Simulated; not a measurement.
# CaMg14CdO16: results and run times by method

The system is a periodic cell of composition CaMg14CdO16. A run at the r²SCAN level (32 atoms, 3×3×5 k mesh) needed 55 s, on 1 thread of an Intel Xeon Platinum 8488C (Sapphire Rapids). Every run below took under a minute.

Cell: 32 atoms, space group P4/mmm, edges of 8.675, 8.675 and 4.370 Å, angles of 90°, 10.28 Å³ per atom. Single points with forces, stress, populations and field gradients, run with an electronic-structure code. Settings: a 3×3×5 k mesh; no spin polarisation. Hardware for each run: 1 thread of an Intel Xeon Platinum 8488C (Sapphire Rapids).
- PBE (plane waves to 420 eV with PAW): 30 s; gap 3.04 eV, pressure −0.5 GPa, largest force 0.023 eV/Å
- r²SCAN (plane waves to 500 eV with PAW): 55 s; gap 3.78 eV, pressure −5.4 GPa, largest force 0.068 eV/Å

No cost ratio is given, since the runs differ in settings.

The r²SCAN run was launched with `dft run input.yaml --threads 1 --pin off --max-ram 2560MiB --backend cpu --events-out ev --progress --plain --runs-dir out`.

Each time is the wall time of a single run on a shared host, where other jobs can slow it. The program was a development build of December 2026, and later builds may differ in speed. Gaps are read on the k mesh, which can miss the band edges. The results hold for the settings shown, and need not be converged.
